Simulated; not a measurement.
# The cost of calculations on CH6AlSSi

CH6AlSSi (SMILES C[SiH+][AlH][SH]) has 10 atoms, and is taken here with a charge of +1 and with spin multiplicity 1. A run at the r²SCAN-D4/def2-SVP level (98 basis functions) took 1.8 s, on 2 threads of an Arm Neoverse V1.

Neighbour distances include: Al–S 2.16 Å, Al–Si 2.53 Å, Si–C 1.90 Å, S–H 1.34 Å. Single points, computed with an electronic-structure code. Each one ran with 2 threads of an Arm Neoverse V1.

| Method | Basis | Energy (hartree) | Wall time | Notes |
| --- | --- | --- | --- | --- |
| r²SCAN-D4 | def2-SVP (98 functions) | −971.13161 | 1.8 s | no search from other starts |
| HF | STO-3G (38 functions) | −958.56217 | 0.16 s |  |

No ratio is drawn from the two times, since the runs differ in settings.

The r²SCAN-D4/def2-SVP run was launched with `dft run input.yaml --threads 2 --pin off --max-ram 4350MiB --events-out events.jsonl --progress --plain --runs-dir runs`.

Each time is the wall time of a single run on a host shared with other jobs, which makes it rough. The program was a development build of December 2026, and later builds may differ in speed. Unless noted, its times include a search for a lower state from other starts. The results hold for the settings shown, and need not be converged.
